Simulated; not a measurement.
How long does CCSD(T) take for ZrBr4?

ZrBr4 (SMILES [Br][Zr]([Br])([Br])[Br]) has 5 atoms, and is taken here as neutral and with spin multiplicity 1. A run at the CCSD(T)/def2-TZVPP level (248 basis functions) took 16 s, on one NVIDIA H100 GPU and 2 threads of an AMD EPYC 7R13 (Zen 3). Every run below took under a minute.

Neighbour distances: Zr–Br 2.47 Å. Single points, run with an electronic-structure code. Settings: core potential.

Method     Basis                       Energy (hartree)  Correlation energy (hartree)  HOMO–LUMO gap (eV)  Wall time  Hardware                                            Notes
BLYP-D4    def2-TZVPP (248 functions)  −10344.09331      –                             4.08                8.5 s      2 threads, AMD EPYC 7R13 (Zen 3)
revPBE-D4  def2-TZVPP (248 functions)  −10343.16927      –                             4.13                9.0 s      2 threads, AMD EPYC 7R13 (Zen 3)
B97M-V     def2-TZVPP (248 functions)  −10342.16895      –                             4.68                31 s       2 threads, AMD EPYC 7R13 (Zen 3)
r²SCAN-D4  def2-TZVPP (248 functions)  −10343.97865      –                             4.55                20 s       2 threads, AMD EPYC 7R13 (Zen 3)                    also forces
BHLYP-D4   def2-TZVPP (248 functions)  −10343.89362      –                             8.05                21 s       2 threads, AMD EPYC 7R13 (Zen 3)
HSE06-D4   def2-TZVPP (248 functions)  −10342.82621      –                             5.30                20 s       2 threads, AMD EPYC 7R13 (Zen 3)
PBE0-D4    def2-TZVPP (248 functions)  −10342.80905      –                             6.06                20 s       2 threads, AMD EPYC 7R13 (Zen 3)
PBE-QIDH   def2-TZVPP (248 functions)  −10341.51337      –                             –                   32 s       2 threads, AMD EPYC 7R13 (Zen 3)                    36 frozen orbitals
MP2        def2-QZVPP (437 functions)  −10339.50315      −2.76719                      –                   11 s       1 × NVIDIA H100 + 2 threads, AMD EPYC 7R13 (Zen 3)  36 frozen orbitals
RPA@PBE    def2-TZVPP (248 functions)  −10338.55615      −2.11454                      –                   13 s       2 threads, AMD EPYC 7R13 (Zen 3)                    36 frozen orbitals
CCSD(T)    def2-TZVPP (248 functions)  −10338.04042      −1.50581                      –                   16 s       1 × NVIDIA H100 + 2 threads, AMD EPYC 7R13 (Zen 3)  36 frozen orbitals

No ratio to BLYP-D4/def2-TZVPP is drawn for the higher levels, because of different hardware or settings or possibly different loads on the hosts.

The CCSD(T)/def2-TZVPP run was launched with:
    dft run in.yaml --threads 2 --pin off --events-out ev --progress --plain --max-ram 22528MiB --backend cuda --devices 0, --max-vram 18GiB

Each time is the wall time of a single run on a host shared with other jobs, which makes it rough. Other jobs may have used the GPU too. The program was a development build of December 2026, and later builds may differ in speed. Unless noted, its times include a search for a lower state from other starts. The results hold for the settings shown, and need not be converged.
